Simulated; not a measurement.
# How long does CCSD(T) take for BSiHF?

BSiHF has 4 atoms, and is taken here as neutral and with spin multiplicity 2. A run at the CCSD(T)/def2-TZVPP level (118 basis functions) needed 16 s, on 2 threads of an Arm Neoverse V2. Every run below took under a minute.

Neighbour distances: B–Si 1.86 Å, B–F 1.29 Å, Si–H 1.68 Å. Single points, computed with an electronic-structure code. Settings: def2-TZVPP (118 functions); unrestricted. Each run used 2 threads of an Arm Neoverse V2.
- PBE-D4: 1.4 s; energy −414.51971 hartree
- r²SCAN-D4: 3.6 s; energy −414.71436 hartree
- B3LYP-D4: 1.8 s; energy −414.82548 hartree
- PBE0-D4: 1.8 s; energy −414.54636 hartree
- ωB97M-V: 6.5 s; energy −414.74149 hartree
- CCSD(T) (7 frozen orbitals): 16 s; energy −414.12784 hartree, correlation energy −0.47499 hartree

No ratio to PBE-D4 is drawn for the higher levels, because of different settings or searches for a lower state.

The CCSD(T) run was launched with `dft run in.yaml --threads 2 --pin off --events-out ev --progress --plain --max-ram 4352MiB`.

Times are wall-clock times, each measured once on a shared host, where other jobs can slow it. The program was a development build of December 2026, and later builds may differ in speed. Unless noted, its times include a search for a lower state from other starts. The results hold for the settings shown, and need not be converged.
